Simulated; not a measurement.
# The cost of calculations on C3H5F2

C3H5F2 has 10 atoms, and is taken here with a charge of +1 and with spin multiplicity 1. A run at the CCSD(T)/cc-pVDZ level (95 basis functions) finished in 79 s, on 1 thread of an Arm Neoverse N1. Every run below took under five minutes.

Neighbour distances: C–F 1.34 to 1.41 Å, C–C 1.47 Å, C–H 1.09 to 1.10 Å. Single points, run with an electronic-structure code. Settings: cc-pVDZ (95 functions). Each one ran with 1 thread of an Arm Neoverse N1.

| Method | Energy (hartree) | Correlation energy (hartree) | HOMO–LUMO gap (eV) | Wall time | Notes |
| --- | --- | --- | --- | --- | --- |
| PBE | −316.30997 | – | 2.16 | 12 s |  |
| SVWN5 | −314.28083 | – | 2.04 | 8.1 s |  |
| r²SCAN | −316.50009 | – | 2.77 | 24 s |  |
| HF | −315.05100 | – | 14.19 | 5.7 s |  |
| B3LYP | −316.65084 | – | 4.53 | 15 s |  |
| PBE0 | −316.32001 | – | 5.07 | 16 s |  |
| MP2 | −315.81750 | −0.76650 | – | 6.6 s | 5 frozen orbitals |
| CCSD(T) | −315.88091 | −0.82992 | – | 79 s | 5 frozen orbitals |

At the same numerical settings on the same kind of machine, PBE0 took about 1.3 times as long as PBE, and MP2 about 0.54 times. A ratio under one can come from fewer iterations or a quieter host. No ratio to PBE is drawn for r²SCAN or CCSD(T), since the runs differ in settings. MP2 gives 92 % of the correlation energy of CCSD(T).

The CCSD(T) run was launched with `dft run run.yaml --threads 1 --pin off --max-ram 2610MiB --events-out events.jsonl --progress --plain --runs-dir runs`.

Each time is the wall time of a single run on a shared host, where other jobs can slow it. The program was a development build of December 2026, and later builds may differ in speed. Unless noted, its times include a search for a lower state from other starts. Results belong to these settings; their convergence is not shown here.
